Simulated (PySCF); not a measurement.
# The cost of calculations on C5H9FS

C5H9FS (SMILES CCC1CC(F)S1) has 16 atoms, and is taken here as neutral and with spin multiplicity 1. A run at the CAM-B3LYP/def2-TZVP level (277 basis functions) took 61 s in PySCF, on 1 thread of an Intel Xeon at 2.5 GHz.

Neighbour distances: C–S 1.83 to 1.85 Å, C–F 1.36 Å, C–C 1.51 to 1.54 Å, C–H 1.10 Å. NMR calculation, computed with PySCF 2.14.0 (with in-house routines). Settings: pcSseg-1 (171 functions); density fitting; continuum solvent, chloroform. ωB97X-D took 61 s on 1 thread of an Intel Xeon at 2.5 GHz. Result: mean C shielding 140.6 ppm, mean H shielding 29.12 ppm, HOMO–LUMO gap 10.57 eV.

The geometry is the same as above. Single point, computed with PySCF 2.14.0 (with in-house routines). Settings: def2-TZVP (277 functions); density fitting; continuum solvent, chloroform. CAM-B3LYP took 61 s on 1 thread of an Intel Xeon at 2.5 GHz. Result: energy −693.97084 hartree, HOMO–LUMO gap 9.17 eV, dipole 3.35 D.

Each time is the wall time of a single run on a host shared with other jobs, which makes it rough. Results belong to these settings; their convergence is not shown here.
